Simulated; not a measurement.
# Al143N144: results and run times by method

The system is a supercell of composition Al143N144 with a charge of −3 per cell. A run at the HSE06 level (287 atoms, 1×1×1 shifted k mesh) finished in 7.2 min, on one NVIDIA GB300 GPU and 8 threads of an Arm Neoverse V2.

Cell: 287 atoms, edges of 12.455, 16.180 and 14.951 Å, angles of 90°, 10.50 Å³ per atom. Single point with forces, populations and analysis of states, run with an electronic-structure code. Settings: plane waves to 420 eV with PAW; a 1×1×1 shifted k mesh; no spin polarisation; symmetry off. HSE06 took 7.2 min on one NVIDIA GB300 GPU and 8 threads of an Arm Neoverse V2. Result: gap 4.32 eV, largest force 0.191 eV/Å.

Starting cell: 287 atoms, edges of 12.455, 16.180 and 14.951 Å, angles of 90°, 10.50 Å³ per atom. Its atoms' positions may differ from those above. Relaxation of the atoms, computed with an electronic-structure code. Further output: populations. Settings: plane waves to 420 eV with PAW; a 1×1×1 shifted k mesh; no spin polarisation; symmetry off. PBEsol took 82 s on one NVIDIA GB300 GPU and 8 threads of an Arm Neoverse V2. Result: gap 2.99 eV.

Each time is the wall time of a single run on a shared host, where other jobs can slow it. Other jobs may have used the GPU too. The times of the program are those of a development build of December 2026. Gaps lie between the cell's highest filled and lowest empty level on the k mesh. Results belong to these settings; their convergence is not shown here.
